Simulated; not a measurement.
How long does CCSD(T) take for VN3H5F?

VN3H5F (SMILES [NH]=[V]([NH2])([NH2])[F]) has 10 atoms, and is taken here as neutral and with spin multiplicity 3, which need not be its ground state. A run at the CCSD(T)/def2-SVP level (112 basis functions) took 2.5 min, on 2 threads of an Arm Neoverse V1. Every run below took under five minutes.

Neighbour distances: V–F 1.75 Å, V–N 1.82 to 1.84 Å, N–H 1.02 to 1.03 Å. Single points, computed with an electronic-structure code. Settings: unrestricted. Hardware for each run: 2 threads of an Arm Neoverse V1.

Method   Basis                       Energy (hartree)  Correlation energy (hartree)  Wall time  Notes
MP2      def2-TZVPP (258 functions)  −1210.07767       −1.36824                      83 s       9 frozen orbitals
CCSD(T)  def2-SVP (112 functions)    −1209.32712       −1.09533                      2.5 min    9 frozen orbitals

No cost ratio is given, since the runs differ in settings.

Another geometry was used too. Neighbour distances: V–F 1.74 Å, V–N 1.60 to 1.82 Å, N–H 1.01 to 1.02 Å. Single point, run with an electronic-structure code. Settings: def2-TZVPD (244 functions); unrestricted. PBE0 took 2.3 min on 2 threads of an Arm Neoverse V1. Result: energy −1210.71325 hartree.

Another geometry was used too. Neighbour distances: V–F 1.68 Å, V–N 1.65 to 1.83 Å, N–H 1.02 Å. Single point, computed with an electronic-structure code. Settings: def2-SVP (112 functions); unrestricted; no search from other starts. r²SCAN-D4 took 6.6 s on 2 threads of an Arm Neoverse V1. Result: energy −1210.66835 hartree.

The CCSD(T)/def2-SVP run was launched with:
    dft run input.yaml --threads 2 --pin off --max-ram 5220MiB --events-out events.jsonl --progress --plain --runs-dir runs

Each time is the wall time of a single run on a shared host, where other jobs can slow it. The program was a development build of December 2026, and later builds may differ in speed. Unless noted, its times include a search for a lower state from other starts. The results hold for the settings shown, and need not be converged.
